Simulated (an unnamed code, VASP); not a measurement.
# SnGe2 at 2 levels of theory: results, times and hardware

The system is a crystal of composition SnGe2. A relaxation of cell and atoms at the r²SCAN level (6 atoms, 12×12×6 k mesh) finished in 3.7 min in the unnamed code, on 1 thread of an Arm Neoverse V1.

Starting cell: 6 atoms, space group P6_3/mmc, edges of 5.049, 5.049 and 5.855 Å, angles of 90°, 90° and 120°, 21.55 Å³ per atom. Relaxation of cell and atoms, computed with the unnamed code. Further output: fields on a grid. Settings: plane waves to 500 eV with PAW; a 12×12×6 k mesh; no spin polarisation. r²SCAN took 3.7 min on 1 thread of an Arm Neoverse V1. Result: relaxed volume 21.59 Å³/atom, no gap.

Starting cell: 6 atoms, space group P6_3/mmc, edges of 5.095, 5.095 and 6.378 Å, angles of 90°, 90° and 120°, 23.90 Å³ per atom. Relaxation of cell and atoms, run with VASP 6.6.1. Settings: plane waves to 500 eV with PAW (Ge_d, Sn_d); a 4×4×3 k mesh; no spin polarisation; PBE with 1 MPI rank on an Intel Xeon (Emerald Rapids). Result: relaxed volume 21.97 Å³/atom, no gap.

The r²SCAN run was launched with `dft run input.yaml --threads 1 --pin off --max-ram 2560MiB --backend cpu --events-out ev --progress --plain --runs-dir out`.

Times are wall-clock times, each measured once on a host shared with other jobs, which makes it rough. The unnamed code was a development build of December 2026, and later builds may differ in speed. The results hold for the settings shown, and need not be converged.
